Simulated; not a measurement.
What HF and r²SCAN cost for GeSiH5S

GeSiH5S (SMILES S[SiH-][Ge-3].[H+].[H+].[H+]) has 8 atoms, and is taken here with a charge of −1 and with spin multiplicity 1. A run at the r²SCAN-D4/def2-SVPD level (129 basis functions) needed 4.8 s, on 2 threads of an Intel Xeon at 2.5 GHz (Skylake/Cascade Lake). Every run below took under ten seconds.

Neighbour distances: Ge–Si 2.48 Å, Si–S 2.13 Å, S–H 1.32 Å, Si–H 1.48 Å. No bond of normal length joins GeSiH2S, H, H and H, which come within 1.99 Å. Single points, computed with an electronic-structure code. Hardware for each run: 2 threads of an Intel Xeon at 2.5 GHz (Skylake/Cascade Lake).

Method     Basis                      Energy (hartree)  Wall time  Notes
r²SCAN-D4  def2-SVPD (129 functions)  −2767.06759       4.8 s      no search from other starts
HF         STO-3G (41 functions)      −2732.92000       0.51 s

No ratio is drawn from the two times, since the runs differ in settings.

The r²SCAN-D4/def2-SVPD run was launched with:
    dft run input.yaml --threads 2 --pin off --max-ram 4350MiB --events-out events.jsonl --progress --plain --runs-dir runs

Each time is the wall time of a single run on a shared host, where other jobs can slow it. The program was a development build of December 2026, and later builds may differ in speed. Unless noted, its times include a search for a lower state from other starts. The results hold for the settings shown, and need not be converged.
